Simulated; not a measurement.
# What PBEsol and HSE06 cost for Zn31Se32

The system is a supercell of composition Zn31Se32 with a charge of −1 per cell. A run at the HSE06 level (63 atoms, 1×1×1 shifted k mesh) finished in 3.4 min, on one NVIDIA H100 GPU and 11 threads of an AMD EPYC 7R13 (Zen 3).

Cell: 63 atoms, edges of 11.267 Å, angles of 90°, 22.70 Å³ per atom. Single point with forces, populations and analysis of states, run with an electronic-structure code. Settings: plane waves to 420 eV with PAW; a 1×1×1 shifted k mesh; spin-polarised; symmetry off. HSE06 took 3.4 min on one NVIDIA H100 GPU and 11 threads of an AMD EPYC 7R13 (Zen 3). Result: largest force 0.163 eV/Å.

At one k point in this cell, the results of HSE06 may be off.

Starting cell: 63 atoms, edges of 11.267 Å, angles of 90°, 22.70 Å³ per atom. Its atoms' positions may differ from those above. Relaxation of the atoms, run with an electronic-structure code. Further output: populations. Settings: plane waves to 420 eV with PAW; a 1×1×1 shifted k mesh; spin-polarised; symmetry off. PBEsol took 15 s on one NVIDIA H100 GPU and 11 threads of an AMD EPYC 7R13 (Zen 3). Result: no gap, net moment 0.99 μB.

The HSE06 run was launched with `dft run in.yaml --threads 11 --pin off --max-ram 161500MiB --runs-dir r --events-out ev --progress --plain --backend cuda --devices 0, --max-vram 75GiB`.

Each time is the wall time of a single run on a shared host, where other jobs can slow it. Other jobs may have used the GPU too. The program was a development build of December 2026, and later builds may differ in speed. With spin, its times can include a search for a lower state. The 1×1×1 mesh is coarse, and a denser one would cost more. Results belong to these settings; their convergence is not shown here.
